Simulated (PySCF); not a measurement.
# How long does PBE0 take for C6H10FN?

C6H10FN (SMILES C=CCN(C)C(=C)F) has 18 atoms, and is taken here as neutral and with spin multiplicity 1. An NMR calculation at the PBE0/6-31G* level (132 basis functions) finished in 16 s in PySCF, on 1 thread of an Arm Neoverse V2. Every run below took under a minute.

Neighbour distances: C–F 1.36 Å, C–N 1.37 to 1.45 Å, C–C 1.32 to 1.50 Å, C–H 1.07 to 1.10 Å. NMR calculations, computed with PySCF 2.14.0 (with in-house routines). Settings: density fitting. Hardware for each run: 1 thread of an Arm Neoverse V2.

| Method | Basis | Mean C shielding (ppm) | Mean H shielding (ppm) | HOMO–LUMO gap (eV) | Wall time | Notes |
| --- | --- | --- | --- | --- | --- | --- |
| PBE0 | 6-31G* (132 functions) | 105.7 | 28.48 | 6.39 | 16 s | continuum solvent, acetone |
| WP04 | cc-pVDZ (162 functions) | 96.6 | 28.33 | 5.15 | 21 s |  |

No ratio is drawn from the two times, since the runs differ in settings.

Each time is the wall time of a single run on a shared host, where other jobs can slow it. The results hold for the settings shown, and need not be converged.
